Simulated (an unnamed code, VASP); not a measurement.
# ZrNBr: results and run times by method

The system is a crystal of composition ZrNBr. A run at the G₀W₀@HSE06 level (6 atoms, 4×4×2 k mesh) needed 44 s in the unnamed code, on one NVIDIA H100 GPU and 2 threads of an AMD EPYC 7R13 (Zen 3).

Cell: 6 atoms, space group Pmmn, edges of 3.620, 4.119 and 9.022 Å, angles of 90°, 22.42 Å³ per atom. Single points, computed with the unnamed code. Settings: no spin polarisation.

| Method | Basis | k mesh | Gap (eV) | Pressure (GPa) | Largest force (eV/Å) | Wall time | Hardware | Notes |
| --- | --- | --- | --- | --- | --- | --- | --- | --- |
| PBE | PAW, 420 eV | 7×7×3 | 1.82 | 0.9 | 0.054 | 7.1 s | 1 thread, Intel Xeon at 2.3 GHz | also forces, stress and fields on a grid |
| r²SCAN | PAW, 500 eV | 7×7×3 | 2.21 | −0.1 | 0.043 | 42 s | 2 threads, AMD EPYC 7R43 (Zen 3) | also forces, stress, bands on a path and band characters |
| HSE06 | PAW, 420 eV | 6×4×2 | 2.87 | −1.1 | 0.258 | 40 s | 1 × NVIDIA H100 + 2 threads, AMD EPYC 7R13 (Zen 3) | also forces, stress and bands on a path |
| PBE0 | PAW, 420 eV | 6×4×2 | 3.58 | −1.1 | 0.250 | 37 s | 1 × NVIDIA H100 + 2 threads, AMD EPYC 7R13 (Zen 3) | also forces, stress, bands on a path and fields on a grid |
| G₀W₀@HSE06 | PAW, 420 eV | 4×4×2 | 3.14 | – | – | 44 s | 1 × NVIDIA H100 + 2 threads, AMD EPYC 7R13 (Zen 3) | 305 empty bands; screening to 100 eV; contour deformation |
| G₀W₀@PBEsol | PAW, 420 eV | 4×4×2 | 2.92 | – | – | 27 s | 1 × NVIDIA H100 + 2 threads, AMD EPYC 7R13 (Zen 3) | 677 empty bands; screening to 170 eV; contour deformation |

No ratio to PBE is drawn for the higher levels, since the runs differ in hardware and settings. The 3.14 eV of G₀W₀@HSE06 is a quasiparticle gap; its starting point has 2.87 eV.

The cell is the same as above. Single points, run with VASP 6.6.1. Settings: no spin polarisation.

| Method | Basis | k mesh | Gap (eV) | Pressure (GPa) | Largest force (eV/Å) | Hardware | Notes |
| --- | --- | --- | --- | --- | --- | --- | --- |
| PBEsol | PAW (Br, N, Zr_sv), 600 eV | 7×7×3 | 1.75 | −2.0 | 0.198 | 1 MPI rank, Intel Xeon | also forces and stress |
| r²SCAN | PAW (Br, N, Zr_sv), 660 eV | 7×7×3 | 2.21 | 0.0 | 0.011 | 1 MPI rank, Intel Xeon | also forces and stress |
| HSE06 | PAW (Br, N, Zr_sv), 520 eV | 4×4×2 | 2.87 | −0.9 | 0.204 | 1 MPI rank, Intel Xeon | also forces and stress |
| G₀W₀@PBEsol | PAW (Br_GW, N_GW, Zr_sv_GW), 500 eV | 4×4×2 | 2.77 | – | – | 1 MPI rank, AMD EPYC 9R45 (Zen 5) | 329 bands; screening to 100 eV; PRECFOCK = Fast |

The 2.77 eV of G₀W₀@PBEsol is a quasiparticle gap; its starting point has 1.74 eV.

The starting cell is the same as above. Relaxations of cell and atoms, run with the unnamed code. Further output: fields on a grid. Settings: a 7×7×3 k mesh; no spin polarisation.

| Method | Basis | Relaxed volume (Å³/atom) | Gap (eV) | Wall time | Hardware |
| --- | --- | --- | --- | --- | --- |
| PBE | PAW, 420 eV | 24.46 | 1.80 | 58 s | 2 threads, AMD EPYC 7R43 (Zen 3) |
| r²SCAN | PAW, 500 eV | 22.42 | 2.21 | 99 s | 2 threads, Intel Xeon at 2.5 GHz (Skylake/Cascade Lake) |

No cost ratio is given, since the runs differ in hardware and settings.

The r²SCAN (unnamed code, relaxation) run was launched with `dft run input.yaml --threads 2 --pin off --max-ram 5632MiB --backend cpu --events-out ev --progress --plain --runs-dir out`.

Times are wall-clock times, each measured once on a host shared with other jobs, which makes it rough. Other jobs may have used the GPU too. The unnamed code was a development build of December 2026, and later builds may differ in speed. Gaps are read on the k mesh, which can miss the band edges. The results hold for the settings shown, and need not be converged.
